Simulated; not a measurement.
# What r²SCAN and PBE0 cost for C2HBSe

C2HBSe (SMILES C#CB=[Se]) has 5 atoms, and is taken here as neutral and with spin multiplicity 3, which need not be its ground state. A run at the PBE0/def2-TZVPD level (177 basis functions) took 3.2 min, on 1 thread of an Intel Xeon at 2.5 GHz (Skylake/Cascade Lake). Every run below took under five minutes.

Neighbour distances: B–Se 1.76 Å, C–C 1.23 Å, B–C 1.47 Å, C–H 1.08 Å. Single point, run with an electronic-structure code. Settings: def2-TZVPD (177 functions); unrestricted. PBE0 took 3.2 min on 1 thread of an Intel Xeon at 2.5 GHz (Skylake/Cascade Lake). Result: energy −2502.67342 hartree.

Another geometry was used too. Neighbour distances: B–Se 1.72 Å, C–C 1.21 Å, B–C 1.46 Å, C–H 1.05 Å. Single point, run with an electronic-structure code. Settings: def2-SVP (79 functions); unrestricted; no search from other starts. r²SCAN-D4 took 35 s on 1 thread of an Intel Xeon at 2.5 GHz (Skylake/Cascade Lake). Result: energy −2502.61052 hartree.

The PBE0/def2-TZVPD run was launched with `dft run input.yaml --threads 1 --pin off --max-ram 2610MiB --events-out events.jsonl --progress --plain --runs-dir runs`.

Times are wall-clock times, each measured once on a host shared with other jobs, which makes it rough. The program was a development build of December 2026, and later builds may differ in speed. Unless noted, its times include a search for a lower state from other starts. The results hold for the settings shown, and need not be converged.
